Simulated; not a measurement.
# What r²SCAN and PBE0 cost for CH2F2OS

CH2F2OS (SMILES OC(F)(F)S) has 7 atoms, and is taken here as neutral and with spin multiplicity 3, which need not be its ground state. A run at the PBE0/def2-TZVPD level (221 basis functions) took 22 s, on 1 thread of an AMD EPYC (Zen 3). Every run below took under a minute.

Neighbour distances include: C–S 1.82 Å, C–F 1.36 to 1.37 Å, C–O 1.36 Å, S–H 1.35 Å. Single point, run with an electronic-structure code. Settings: def2-TZVPD (221 functions); unrestricted. PBE0 took 22 s on 1 thread of an AMD EPYC (Zen 3). Result: energy −711.93031 hartree.

Another geometry was used too. Neighbour distances include: C–S 1.82 Å, C–F 1.36 Å, C–O 1.33 Å, S–H 1.33 Å. Single point, run with an electronic-structure code. Settings: def2-SVP (84 functions); unrestricted; no search from other starts. r²SCAN-D4 took 5.7 s on 1 thread of an AMD EPYC (Zen 3). Result: energy −711.67369 hartree.

The PBE0/def2-TZVPD run was launched with `dft run input.yaml --threads 1 --pin off --max-ram 2610MiB --events-out events.jsonl --progress --plain --runs-dir runs`.

Each time is the wall time of a single run on a shared host, where other jobs can slow it. The times of the program are those of a development build of December 2026. Unless noted, its times include a search for a lower state from other starts. Results belong to these settings; their convergence is not shown here.
